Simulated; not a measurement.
Al2H4S2F2: results and run times by method

Al2H4S2F2 has 10 atoms, and is taken here as neutral and with spin multiplicity 1. A run at the CCSD(T)/def2-SVP level (120 basis functions) finished in 12 s, on 2 threads of an Arm Neoverse V2.

Neighbour distances include: Al–S 2.19 to 2.39 Å, Al–Al 3.00 Å, Al–F 1.67 to 1.84 Å, S–H 1.35 Å. Single points, computed with an electronic-structure code. Hardware for each run: 2 threads of an Arm Neoverse V2.

Method   Basis                       Energy (hartree)  Correlation energy (hartree)  HOMO–LUMO gap (eV)  Dipole (D)  Wall time  Notes
PBE0     def2-SVPD (180 functions)   −1482.39265       –                             6.99                2.11        6.9 s      also forces
MP2      def2-TZVPP (286 functions)  −1481.56089       −1.02443                      –                   –           8.1 s      22 frozen orbitals
CCSD(T)  def2-SVP (120 functions)    −1480.67635       −0.83871                      –                   –           12 s       22 frozen orbitals

No ratio to PBE0/def2-SVPD is drawn for MP2/def2-TZVPP or CCSD(T)/def2-SVP, since the runs differ in settings.

Another geometry was used too. Neighbour distances include: Al–S 2.18 to 2.43 Å, Al–Al 2.96 Å, Al–F 1.64 to 1.83 Å, S–H 1.33 to 1.34 Å. Single point, computed with an electronic-structure code. Settings: def2-SVP (120 functions); no search from other starts. r²SCAN-D4 took 2.6 s on 2 threads of an Arm Neoverse V2. Result: energy −1482.87186 hartree, HOMO–LUMO gap 6.12 eV.

The CCSD(T)/def2-SVP run was launched with:
    dft run input.yaml --threads 2 --pin off --max-ram 5220MiB --events-out events.jsonl --progress --plain --runs-dir runs

Each time is the wall time of a single run on a host shared with other jobs, which makes it rough. The program was a development build of December 2026, and later builds may differ in speed. Unless noted, its times include a search for a lower state from other starts. The results hold for the settings shown, and need not be converged.
